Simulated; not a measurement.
# What PBE and r²SCAN cost for HfNbO4

The system is a crystal of composition HfNbO4. A run at the r²SCAN level (6 atoms, 8×8×12 k mesh) took 51 s, on 4 threads of an Arm Neoverse V2.

Cell: 6 atoms, space group Cmmm, edges of 4.882, 4.882 and 3.149 Å, angles of 90°, 90° and 90.7°, 12.51 Å³ per atom. Single points with forces, stress and populations, run with an electronic-structure code. Hardware for each run: 4 threads of an Arm Neoverse V2.
- PBE (plane waves to 420 eV with PAW; 4×4×6 mesh; spin-polarised): 7.8 s; no gap, pressure 0.1 GPa, largest force 0.038 eV/Å, net moment 0.85 μB
- PBEsol (plane waves to 420 eV with PAW; 8×8×12 mesh; spin-polarised; also bands on a path, DOS, Bader charges and fields on a grid): 1.9 min; no gap, pressure −6.8 GPa, largest force 0.077 eV/Å, net moment 0.00 μB
- r²SCAN (plane waves to 500 eV with PAW; 8×8×12 mesh; no spin polarisation; also bands on a path, DOS, Bader charges and fields on a grid): 51 s; no gap, pressure −4.8 GPa, largest force 0.219 eV/Å

No ratio to PBE is drawn for r²SCAN, since the runs differ in settings.

The r²SCAN run was launched with `dft run input.yaml --threads 4 --pin off --max-ram 8192MiB --backend cpu --events-out ev --progress --plain --runs-dir out`.

Each time is the wall time of a single run on a shared host, where other jobs can slow it. The times of the program are those of a development build of December 2026. With spin, its times can include a search for a lower state. Some runs may not have reached the lowest state. Results belong to these settings; their convergence is not shown here.
